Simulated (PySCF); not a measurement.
# The cost of calculations on C9H5F3

C9H5F3 (SMILES C#CC=C1C=CC(C(F)(F)F)=C1) has 17 atoms, and is taken here as neutral and with spin multiplicity 1. An NMR calculation at the PBE0/pcSseg-1 level (229 basis functions) took 30 s in PySCF, on 1 thread of an Arm Neoverse V1. Every run below took under a minute.

Neighbour distances: C–F 1.34 Å, C–C 1.21 to 1.49 Å, C–H 1.06 to 1.09 Å. NMR calculation, computed with PySCF 2.14.0 (with in-house routines). Settings: pcSseg-1 (229 functions); density fitting. PBE0 took 30 s on 1 thread of an Arm Neoverse V1. Result: mean C shielding 57.2 ppm, mean H shielding 25.45 ppm, HOMO–LUMO gap 4.00 eV.

The geometry is the same as above. Single point, computed with PySCF 2.14.0 (with in-house routines). Settings: def2-SVP (193 functions); density fitting. r²SCAN took 40 s on 1 thread of an Arm Neoverse V1. Result: energy −644.58258 hartree, HOMO–LUMO gap 2.40 eV, dipole 3.65 D.

Times are wall-clock times, each measured once on a host shared with other jobs, which makes it rough. Results belong to these settings; their convergence is not shown here.
